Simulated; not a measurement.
# AlN2H5Cl: results and run times by method

AlN2H5Cl (SMILES [NH2][Al]([NH3+])[Cl]) has 9 atoms, and is taken here with a charge of +1 and with spin multiplicity 3, which need not be its ground state. A run at the PBE0/def2-TZVPD level (208 basis functions) needed 21 s, on 1 thread of an Intel Xeon Platinum 8488C (Sapphire Rapids). Every run below took under a minute.

Neighbour distances: Al–Cl 2.06 Å, Al–N 1.73 to 1.98 Å, N–H 1.02 to 1.03 Å. Single point, computed with an electronic-structure code. Settings: def2-TZVPD (208 functions); unrestricted. PBE0 took 21 s on 1 thread of an Intel Xeon Platinum 8488C (Sapphire Rapids). Result: energy −814.53050 hartree.

Another geometry was used too. Neighbour distances: Al–Cl 1.99 Å, Al–N 1.75 to 2.03 Å, N–H 1.01 to 1.03 Å. Single point, run with an electronic-structure code. Settings: def2-SVP (89 functions); unrestricted; no search from other starts. r²SCAN-D4 took 3.9 s on 1 thread of an Intel Xeon Platinum 8488C (Sapphire Rapids). Result: energy −814.42850 hartree.

The PBE0/def2-TZVPD run was launched with `dft run input.yaml --threads 1 --pin off --max-ram 2610MiB --events-out events.jsonl --progress --plain --runs-dir runs`.

Each time is the wall time of a single run on a shared host, where other jobs can slow it. The program was a development build of December 2026, and later builds may differ in speed. Unless noted, its times include a search for a lower state from other starts. The results hold for the settings shown, and need not be converged.
